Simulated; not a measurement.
# What LC-ωPBE and PBE0 cost for VN2H5O2

VN2H5O2 has 10 atoms, and is taken here with a charge of −1 and with spin multiplicity 2. A run at the PBE0/def2-TZVPD level (247 basis functions) needed 12 s, on 2 threads of an Intel Xeon 6975P-C (Granite Rapids). Every run below took under a minute.

Neighbour distances: V–O 1.78 Å, V–N 1.61 to 1.83 Å, O–H 0.96 Å, N–H 1.01 Å. Single point with forces, computed with an electronic-structure code. Settings: 6-31G* (100 functions); unrestricted. LC-ωPBE took 13 s on 4 threads of an Arm Neoverse V2. Result: energy −1206.60651 hartree.

Another geometry was used too. Neighbour distances: V–O 1.77 Å, V–N 1.60 to 1.82 Å, O–H 0.96 Å, N–H 1.01 to 1.02 Å. Single point, run with an electronic-structure code. Settings: def2-TZVPD (247 functions); unrestricted; no search from other starts. PBE0 took 12 s on 2 threads of an Intel Xeon 6975P-C (Granite Rapids). Result: energy −1206.68618 hartree.

The PBE0/def2-TZVPD run was launched with `dft run input.yaml --threads 2 --pin off --max-ram 5220MiB --events-out events.jsonl --progress --plain --runs-dir runs`.

Each time is the wall time of a single run on a shared host, where other jobs can slow it. The program was a development build of December 2026, and later builds may differ in speed. Unless noted, its times include a search for a lower state from other starts. The results hold for the settings shown, and need not be converged.
